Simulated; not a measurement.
# The cost of calculations on BI3

BI3 has 4 atoms, and is taken here as neutral and with spin multiplicity 1. A run at the r²SCAN-D4/def2-SVP level (92 basis functions) finished in 3.6 s, on 1 thread of an Arm Neoverse V1. Every run below took under ten seconds.

Neighbour distances: I–I 2.66 Å, B–I 2.00 Å. No bond of normal length joins BI and I2, which come within 3.87 Å. Single points, computed with an electronic-structure code. Each one ran with 1 thread of an Arm Neoverse V1.
- r²SCAN-D4 (def2-SVP, 92 functions; no search from other starts; core potential): 3.6 s; energy −918.17117 hartree
- HF (STO-3G, 86 functions): 3.3 s; energy −20576.33693 hartree

No cost ratio is given, since the runs differ in settings.

The r²SCAN-D4/def2-SVP run was launched with `dft run input.yaml --threads 1 --pin off --max-ram 2610MiB --events-out events.jsonl --progress --plain --runs-dir runs`.

Times are wall-clock times, each measured once on a shared host, where other jobs can slow it. The program was a development build of December 2026, and later builds may differ in speed. Unless noted, its times include a search for a lower state from other starts. The results hold for the settings shown, and need not be converged.
